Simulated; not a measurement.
# Timings for C2H9PSi: PBE, PBE0 and more

C2H9PSi has 13 atoms, and is taken here with a charge of −1 and with spin multiplicity 2. A run at the PBE0-D4/def2-TZVPD level (241 basis functions) needed 30 s, on 4 threads of an Intel Xeon at 2.7 GHz, building on an earlier run. Every run below took under a minute.

Neighbour distances: Si–P 2.27 Å, C–P 1.88 Å, Si–H 1.51 Å, C–H 1.11 Å. Single points, run with an electronic-structure code. Settings: def2-TZVPD (241 functions); unrestricted; no search from other starts; started from an earlier run. Each run used 4 threads of an Intel Xeon at 2.7 GHz.

| Method | Energy (hartree) | Wall time |
| --- | --- | --- |
| PBE-D4 | −712.06695 | 13 s |
| r²SCAN-D4 | −712.37723 | 32 s |
| PBE0-D4 | −712.13610 | 30 s |

No ratio to PBE-D4 is drawn for r²SCAN-D4 or PBE0-D4, because of a start from an earlier run. The highest filled level lies above zero in at least one run, where the extra charge is then held only by the finite basis.

The PBE0-D4 run was launched with `dft run in.yaml --threads 4 --pin off --events-out ev --progress --plain --max-ram 3916MiB`.

Each time is the wall time of a single run on a shared host, where other jobs can slow it. The times of the program are those of a development build of December 2026. The results hold for the settings shown, and need not be converged.
